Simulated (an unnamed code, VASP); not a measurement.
# The cost of calculations on Na8Ta9O24

The system is a supercell of composition Na8Ta9O24. A run at the HSE06 level (41 atoms, 1×1×1 shifted k mesh) took 10 s in the unnamed code, on one NVIDIA GB200 GPU and 8 threads of an Arm Neoverse V2.

Cell: 41 atoms, edges of 7.890 Å, angles of 90°, 11.98 Å³ per atom. Single point with forces, populations and analysis of states, run with the unnamed code. Settings: plane waves to 420 eV with PAW; a 1×1×1 shifted k mesh; spin-polarised; symmetry off; total moment held. HSE06 took 10 s on one NVIDIA GB200 GPU and 8 threads of an Arm Neoverse V2. Result: gap 0.68 eV, largest force 0.209 eV/Å, net moment 1.00 μB.

At one k point in this cell, the results of HSE06 may be off.

Cell: 41 atoms, edges of 7.890 Å, angles of 90°, 11.98 Å³ per atom. Its atoms' positions may differ from those above. Single point with forces, stress, populations and fields on a grid, run with VASP 6.6.1. Settings: plane waves to 520 eV with PAW (Na_pv, O, Ta_pv); a 1×1×1 shifted k mesh; spin-polarised; symmetry off; PBEsol. Result: gap 0.13 eV, pressure 0.3 GPa, largest force 0.277 eV/Å, net moment 0.77 μB.

The HSE06 run was launched with `dft run in.yaml --threads 8 --pin off --max-ram 118750MiB --runs-dir r --events-out ev --progress --plain --backend cuda --devices 0, --max-vram 170GiB`.

Each time is the wall time of a single run on a shared host, where other jobs can slow it. Other jobs may have used the GPU too. The times of the unnamed code are those of a development build of December 2026. With spin, its times can include a search for a lower state. Gaps lie between the cell's highest filled and lowest empty level on the k mesh. The 1×1×1 mesh is coarse, and a denser one would cost more. Some runs may not have reached the lowest state. Results belong to these settings; their convergence is not shown here.
